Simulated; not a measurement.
# GeSiH2F2: results and run times by method

GeSiH2F2 (SMILES F[SiH2][Ge][F]) has 6 atoms, and is taken here as neutral and with spin multiplicity 3, which need not be its ground state. A run at the r²SCAN-D4/def2-SVP level (88 basis functions) finished in 2.3 s, on 2 threads of an Intel Xeon Platinum 8488C (Sapphire Rapids).

Neighbour distances: Ge–Si 2.41 Å, Ge–F 1.85 Å, Si–F 1.63 Å, Si–H 1.46 Å. Single points, computed with an electronic-structure code. Settings: unrestricted. Hardware for each run: 2 threads of an Intel Xeon Platinum 8488C (Sapphire Rapids).

| Method | Basis | Energy (hartree) | Wall time | Notes |
| --- | --- | --- | --- | --- |
| r²SCAN-D4 | def2-SVP (88 functions) | −2566.76473 | 2.3 s | no search from other starts |
| HF | STO-3G (39 functions) | −2534.52333 | 0.40 s |  |

No ratio is drawn from the two times, since the runs differ in settings.

The r²SCAN-D4/def2-SVP run was launched with `dft run input.yaml --threads 2 --pin off --max-ram 4350MiB --events-out events.jsonl --progress --plain --runs-dir runs`.

Each time is the wall time of a single run on a host shared with other jobs, which makes it rough. The program was a development build of December 2026, and later builds may differ in speed. Unless noted, its times include a search for a lower state from other starts. The results hold for the settings shown, and need not be converged.
